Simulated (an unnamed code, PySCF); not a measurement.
# The cost of calculations on C5H10Cl2

C5H10Cl2 (SMILES CCC(Cl)CCCl) has 17 atoms, and is taken here as neutral and with spin multiplicity 1. An NMR calculation at the PBE0/pcSseg-1 level (183 basis functions) finished in PySCF, on 1 thread of an Arm Neoverse V1.

Neighbour distances: C–Cl 1.79 to 1.80 Å, C–C 1.52 to 1.53 Å, C–H 1.09 Å. Single points, computed with the unnamed code. Each one ran with 4 threads of an Arm Neoverse V1.
- r²SCAN-D4 (def2-SVP, 156 functions; no search from other starts): 2.5 s; energy −1116.35215 hartree
- HF (STO-3G, 53 functions): 0.24 s; energy −1102.04214 hartree

No ratio is drawn from the two times, since the runs differ in settings.

Neighbour distances: C–Cl 1.79 to 1.80 Å, C–C 1.52 to 1.53 Å, C–H 1.09 Å. NMR calculation, computed with PySCF 2.14.0 (with in-house routines). Settings: pcSseg-1 (183 functions); density fitting; PBE0. Result: mean C shielding 143.6 ppm, mean H shielding 29.47 ppm, HOMO–LUMO gap 9.14 eV.

The r²SCAN-D4/def2-SVP run was launched with `dft run input.yaml --threads 4 --pin off --max-ram 7830MiB --events-out events.jsonl --progress --plain --runs-dir runs`.

Each time is the wall time of a single run on a host shared with other jobs, which makes it rough. The unnamed code was a development build of December 2026, and later builds may differ in speed. Unless noted, its times include a search for a lower state from other starts. The results hold for the settings shown, and need not be converged.
